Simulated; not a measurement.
# What LDA and CCSD(T) cost for BGeNH5

BGeNH5 (SMILES B[N][GeH3]) has 8 atoms, and is taken here as neutral and with spin multiplicity 2. A run at the CCSD(T)/def2-TZVPP level (180 basis functions) took 3.6 min, on 4 threads of an Arm Neoverse N1. Every run below took under five minutes.

Neighbour distances: Ge–N 1.82 Å, B–N 1.34 Å, Ge–H 1.53 to 1.54 Å, B–H 1.21 Å. Single points, computed with an electronic-structure code. Settings: unrestricted. Hardware for each run: 4 threads of an Arm Neoverse N1.

| Method | Basis | Energy (hartree) | Correlation energy (hartree) | Dipole (D) | Wall time | Notes |
| --- | --- | --- | --- | --- | --- | --- |
| LDA | def2-TZVPP (180 functions) | −2155.66031 | – | – | 1.7 s |  |
| revPBE-D4 | def2-TZVPP (180 functions) | −2159.42800 | – | – | 3.2 s |  |
| B97M-V | def2-TZVPP (180 functions) | −2159.21650 | – | – | 14 s |  |
| r²SCAN-D4 | def2-TZVPP (180 functions) | −2159.54353 | – | 1.57 | 7.5 s | also forces |
| BHLYP-D4 | def2-TZVPP (180 functions) | −2159.54314 | – | – | 4.8 s |  |
| HSE06-D4 | def2-TZVPP (180 functions) | −2159.22909 | – | – | 4.9 s |  |
| PBE0-D4 | def2-TZVPP (180 functions) | −2159.23402 | – | – | 4.4 s |  |
| B2PLYP | def2-TZVPP (180 functions) | −2159.15547 | – | – | 7.0 s | 11 frozen orbitals |
| MP2 | def2-QZVPP (353 functions) | −2158.28713 | −0.81609 | – | 45 s | 11 frozen orbitals |
| RPA@PBE | def2-TZVPP (180 functions) | −2158.29829 | −0.94082 | – | 7.0 s | 11 frozen orbitals |
| CCSD(T) | def2-TZVPP (180 functions) | −2158.01897 | −0.59447 | – | 3.6 min | 11 frozen orbitals |

No ratio to LDA/def2-TZVPP is drawn for the higher levels, because of different settings or searches for a lower state.

The CCSD(T)/def2-TZVPP run was launched with `dft run in.yaml --threads 4 --pin off --events-out ev --progress --plain --max-ram 10444MiB`.

Times are wall-clock times, each measured once on a shared host, where other jobs can slow it. The program was a development build of December 2026, and later builds may differ in speed. Unless noted, its times include a search for a lower state from other starts. The results hold for the settings shown, and need not be converged.
